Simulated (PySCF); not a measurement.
# How long does PBE0 take for C3H6AlF?

C3H6AlF (SMILES FC=C[CH2][AlH2]) has 11 atoms, and is taken here as neutral and with spin multiplicity 1. A TDDFT calculation at the PBE0/def2-SVPD level (155 basis functions) needed 8.8 s in PySCF, on 1 thread of an Intel Xeon 6975P-C (Granite Rapids). Every run below took under a minute.

Neighbour distances include: Al–C 2.00 Å, C–F 1.40 Å, C–C 1.34 to 1.47 Å, Al–H 1.73 to 1.77 Å. TDDFT calculation with polarisability, computed with PySCF 2.14.0 (with in-house routines). Settings: def2-SVPD (155 functions); density fitting. PBE0 (5 singlets and 2 triplets) took 8.8 s on 1 thread of an Intel Xeon 6975P-C (Granite Rapids). Result: lowest singlet excitation 3.64 eV, HOMO–LUMO gap 4.87 eV.

Another geometry was used too. Neighbour distances include: Al–C 2.01 Å, C–F 1.35 Å, C–C 1.32 to 1.49 Å, Al–H 1.55 Å. Single point, run with PySCF 2.14.0 (with in-house routines). Settings: ma-def2-SVP (124 functions); density fitting. M06-2X took 21 s on 1 thread of an Intel Xeon at 2.5 GHz. Result: energy −459.80282 hartree, HOMO–LUMO gap 6.84 eV, dipole 2.13 D.

Times are wall-clock times, each measured once on a host shared with other jobs, which makes it rough. The results hold for the settings shown, and need not be converged.
